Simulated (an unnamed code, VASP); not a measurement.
# MgI2 at 5 levels of theory: results, times and hardware

The system is a crystal of composition MgI2. A run at the G₀W₀@PBE level (3 atoms, 4×4×4 k mesh) finished in 14 min in the unnamed code, on 2 threads of an Arm Neoverse V1.

Cell: 3 atoms, space group R3m, edges of 7.624 Å, angles of 30.8°, 34.44 Å³ per atom. Single points, computed with the unnamed code. Settings: no spin polarisation.

| Method | Basis | k mesh | Gap (eV) | Pressure (GPa) | Largest force (eV/Å) | Wall time | Hardware | Notes |
| --- | --- | --- | --- | --- | --- | --- | --- | --- |
| PBE | PAW, 420 eV | 8×8×8 | 2.77 | 1.1 | 0.002 | 9.9 s | 2 threads, Arm Neoverse V1 | also forces, stress and bands on a path |
| r²SCAN | PAW, 500 eV | 8×8×8 | 3.28 | 0.6 | 0.032 | 25 s | 2 threads, Arm Neoverse V1 | also forces, stress and bands on a path |
| HSE06 | PAW, 420 eV | 4×4×4 | 3.62 | 0.6 | 0.126 | 44 s | 4 threads, Arm Neoverse N1 | also forces and stress |
| G₀W₀@HSE06 | PAW, 420 eV | 4×4×4 | 4.67 | – | – | 21 min | 2 threads, Arm Neoverse V1 | 388 empty bands; screening to 140 eV; contour deformation |
| G₀W₀@PBE | PAW, 420 eV | 4×4×4 | 4.25 | – | – | 14 min | 2 threads, Arm Neoverse V1 | 388 empty bands; screening to 140 eV; contour deformation |

No ratio to PBE is drawn for the higher levels, since the runs differ in hardware or settings. The 4.67 eV of G₀W₀@HSE06 is a quasiparticle gap; its starting point has 3.62 eV.

The cell is the same as above. Single points, computed with VASP 6.6.1. Settings: no spin polarisation.

| Method | Basis | k mesh | Gap (eV) | Pressure (GPa) | Largest force (eV/Å) | Hardware | Notes |
| --- | --- | --- | --- | --- | --- | --- | --- |
| PBE | PAW (I, Mg), 520 eV | 4×4×4 | 2.74 | 1.2 | 0.007 | 1 MPI rank, Intel Xeon Platinum 8259CL (Cascade Lake) | also forces and stress |
| r²SCAN | PAW (I, Mg), 520 eV | 8×8×8 | 3.26 | 0.5 | 0.050 | 1 MPI rank, Intel Xeon 6975P-C (Granite Rapids) | also forces and stress |
| G₀W₀@PBE | PAW (I_GW, Mg_GW), 500 eV | 4×4×4 | 4.13 | – | – | 1 MPI rank, Intel Xeon 6975P-C (Granite Rapids) | 175 bands; screening to 80 eV; PRECFOCK = Fast |

The 4.13 eV of G₀W₀@PBE is a quasiparticle gap; its starting point has 2.74 eV.

The G₀W₀@PBE (unnamed code) run was launched with `dft run input.yaml --threads 2 --pin off --max-ram 3686MiB --backend cpu --events-out ev --progress --plain --runs-dir out`.

Times are wall-clock times, each measured once on a shared host, where other jobs can slow it. The unnamed code was a development build of December 2026, and later builds may differ in speed. Gaps are read on the k mesh, which can miss the band edges. Results belong to these settings; their convergence is not shown here.
